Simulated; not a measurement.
Timings for C3H3BBrNO: r²SCAN, CCSD(T) and more

C3H3BBrNO (SMILES Bc1coc(Br)n1) has 10 atoms, and is taken here as neutral and with spin multiplicity 1. A run at the CCSD(T)/def2-SVP level (131 basis functions) needed 14 s, on 2 threads of an Intel Xeon 6975P-C (Granite Rapids). Every run below took under a minute.

Neighbour distances include: C–Br 1.85 Å, C–O 1.35 to 1.37 Å, C–N 1.28 to 1.41 Å, C–C 1.38 Å. Single points, computed with an electronic-structure code. Each one ran with 2 threads of an Intel Xeon 6975P-C (Granite Rapids).

Method   Basis                       Energy (hartree)  Correlation energy (hartree)  Wall time  Notes
MP2      def2-TZVPP (276 functions)  −2843.08283       −1.26373                      11 s       15 frozen orbitals
CCSD(T)  def2-SVP (131 functions)    −2842.29324       −1.10203                      14 s       15 frozen orbitals

No ratio is drawn from the two times, since the runs differ in settings.

Another geometry was used too. Neighbour distances include: C–Br 1.85 Å, C–O 1.34 to 1.35 Å, C–N 1.28 to 1.39 Å, C–C 1.38 Å. Single point, computed with an electronic-structure code. Settings: def2-SVP (131 functions); no search from other starts. r²SCAN-D4 took 1.5 s on 2 threads of an Intel Xeon 6975P-C (Granite Rapids). Result: energy −2844.38804 hartree, HOMO–LUMO gap 3.91 eV.

The CCSD(T)/def2-SVP run was launched with:
    dft run input.yaml --threads 2 --pin off --max-ram 5220MiB --events-out events.jsonl --progress --plain --runs-dir runs

Each time is the wall time of a single run on a shared host, where other jobs can slow it. The program was a development build of December 2026, and later builds may differ in speed. Unless noted, its times include a search for a lower state from other starts. The results hold for the settings shown, and need not be converged.
